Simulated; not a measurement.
# What PBE and PBE0 cost for C10H24NO3Ta

C10H24NO3Ta has 39 atoms, and is taken here as neutral and with spin multiplicity 3, which need not be its ground state. A run at the PBE0-D4/def2-TZVP level (618 basis functions) needed 9.0 s, on one NVIDIA H100 GPU and 2 threads of an AMD EPYC 7R13 (Zen 3).

Neighbour distances include: Ta–O 1.92 to 1.93 Å, Ta–N 1.79 Å, C–O 1.41 to 1.42 Å, C–N 1.42 Å. Single points, run with an electronic-structure code. Settings: def2-TZVP (618 functions); unrestricted; no search from other starts; density fitting; core potential. Each one ran with one NVIDIA H100 GPU and 2 threads of an AMD EPYC 7R13 (Zen 3).

| Method | Energy (hartree) | Wall time | Notes |
| --- | --- | --- | --- |
| PBE-D4 | −732.47727 | 8.5 s | started from an earlier run |
| r²SCAN-D4 | −732.92608 | 9.5 s | started from an earlier run |
| PBE0-D4 | −732.48868 | 9.0 s |  |

No ratio to PBE-D4 is drawn for r²SCAN-D4 or PBE0-D4, because of different settings or a start from an earlier run.

The PBE0-D4 run was launched with `dft run in.yaml --threads 2 --pin off --events-out ev --progress --plain --max-ram 20480MiB --backend cuda --devices 0, --max-vram 18GiB`.

Times are wall-clock times, each measured once on a host shared with other jobs, which makes it rough. Other jobs may have used the GPU too. The times of the program are those of a development build of December 2026. Results belong to these settings; their convergence is not shown here.
